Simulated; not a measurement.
# Timings for CH6BGeNSi: LDA, CCSD(T) and more

CH6BGeNSi (SMILES B[SiH]([GeH3])C#N) has 11 atoms, and is taken here as neutral and with spin multiplicity 1. A run at the CCSD(T)/def2-TZVPP level (267 basis functions) finished in 69 s, on 4 threads of an Intel Xeon 6975P-C (Granite Rapids).

Neighbour distances include: Ge–Si 2.40 Å, Si–C 1.85 Å, B–Si 1.99 Å, C–N 1.15 Å. Single points, run with an electronic-structure code. Each one ran with 4 threads of an Intel Xeon 6975P-C (Granite Rapids).

| Method | Basis | Energy (hartree) | Correlation energy (hartree) | HOMO–LUMO gap (eV) | Dipole (D) | Wall time | Notes |
| --- | --- | --- | --- | --- | --- | --- | --- |
| LDA | def2-TZVPP (267 functions) | −2482.36162 | – | 3.15 | – | 1.3 s |  |
| revPBE-D4 | def2-TZVPP (267 functions) | −2487.58892 | – | 3.36 | – | 1.7 s |  |
| B97M-V | def2-TZVPP (267 functions) | −2487.36312 | – | 3.76 | – | 7.0 s |  |
| r²SCAN-D4 | def2-TZVPP (267 functions) | −2487.70996 | – | 3.82 | 3.78 | 3.3 s | also forces |
| CAM-B3LYP-D4 | def2-TZVPP (267 functions) | −2487.88554 | – | 7.63 | – | 3.6 s |  |
| HSE06-D4 | def2-TZVPP (267 functions) | −2487.27321 | – | 4.53 | – | 2.9 s |  |
| PBE0-D4 | def2-TZVPP (267 functions) | −2487.28707 | – | 5.30 | – | 2.6 s |  |
| B2PLYP | def2-TZVPP (267 functions) | −2487.22693 | – | – | – | 5.5 s | 17 frozen orbitals |
| MP2 | def2-QZVPP (510 functions) | −2485.98964 | −1.11492 | – | – | 22 s | 17 frozen orbitals |
| RPA@PBE | def2-TZVPP (267 functions) | −2486.11707 | −1.37220 | – | – | 4.3 s | 17 frozen orbitals |
| CCSD(T) | def2-TZVPP (267 functions) | −2485.71467 | −0.89565 | – | – | 69 s | 17 frozen orbitals |

On like hardware and at like settings, B2PLYP/def2-TZVPP took about 4.2 times as long as LDA/def2-TZVPP, RPA@PBE/def2-TZVPP about 3.3 times and CCSD(T)/def2-TZVPP about 53 times. No ratio to LDA/def2-TZVPP is drawn for r²SCAN-D4/def2-TZVPP or MP2/def2-QZVPP, since the runs differ in settings.

The CCSD(T)/def2-TZVPP run was launched with `dft run in.yaml --threads 4 --pin off --events-out ev --progress --plain --max-ram 10444MiB`.

Times are wall-clock times, each measured once on a shared host, where other jobs can slow it. The times of the program are those of a development build of December 2026. Unless noted, its times include a search for a lower state from other starts. The results hold for the settings shown, and need not be converged.
